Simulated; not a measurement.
Consider MgO.

```
Mg O
1.0
     4.05000    0.00000    0.00000
     0.00000    4.05000    0.00000
     0.00000    0.00000    4.05000
Mg O
4 4
Cartesian
  0.0000 0.0000 0.0000
  2.0250 2.0250 0.0000
  2.0250 0.0000 2.0250
  0.0000 2.0250 2.0250
  2.0250 0.0000 0.0000
  0.0000 2.0250 0.0000
  0.0000 0.0000 2.0250
  2.0250 2.0250 2.0250
```

Space group Fm-3m; a generated structure, not necessarily the stable one; computed pressure about 30 GPa in this cell.

The calculation used PBE, PAW plane waves.

Question: What can the converged valence pseudo-density and electron localisation function tell about the bonding?

Answer: Mg–O (2.02 Å): the density is about 0.4 e/Å³ at the midpoint; the ELF peaks at about 0.85 in the valence shell of O, 0.6 Å from its nucleus, and is about 0.30 at the midpoint (a closed-shell, largely ionic contact).

[The picture that belongs here is missing.]

Computed valence pseudo-density and electron localisation function on the (010) plane of the conventional cell, in this order. 

The density is the valence pseudo-density of a PAW calculation; it isn't the true density close to the nuclei.
